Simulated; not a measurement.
# How long does CCSD(T) take for C6H12O?

C6H12O (SMILES COC1CCC1C) has 19 atoms, and is taken here as neutral and with spin multiplicity 1. A run at the CCSD(T)/def2-SVP level (158 basis functions) finished in 3.0 min, on 2 threads of an Arm Neoverse N1.

Neighbour distances: C–O 1.40 Å, C–C 1.52 to 1.55 Å, C–H 1.10 to 1.11 Å. Single points, computed with an electronic-structure code. Hardware for each run: 2 threads of an Arm Neoverse N1.

| Method | Basis | Energy (hartree) | Correlation energy (hartree) | Wall time | Notes |
| --- | --- | --- | --- | --- | --- |
| MP2 | def2-TZVPP (385 functions) | −310.40282 | −1.26936 | 40 s | 7 frozen orbitals |
| CCSD(T) | def2-SVP (158 functions) | −309.93441 | −1.14458 | 3.0 min | 7 frozen orbitals |

No cost ratio is given, since the runs differ in settings.

Another geometry was used too. Neighbour distances: C–O 1.40 Å, C–C 1.52 to 1.55 Å, C–H 1.09 to 1.10 Å. Single point, run with an electronic-structure code. Settings: def2-SVP (158 functions); no search from other starts. r²SCAN-D4 took 6.0 s on 2 threads of an Arm Neoverse N1. Result: energy −310.63050 hartree, HOMO–LUMO gap 7.37 eV.

The CCSD(T)/def2-SVP run was launched with `dft run input.yaml --threads 2 --pin off --max-ram 5220MiB --events-out events.jsonl --progress --plain --runs-dir runs`.

Times are wall-clock times, each measured once on a shared host, where other jobs can slow it. The program was a development build of December 2026, and later builds may differ in speed. Unless noted, its times include a search for a lower state from other starts. The results hold for the settings shown, and need not be converged.
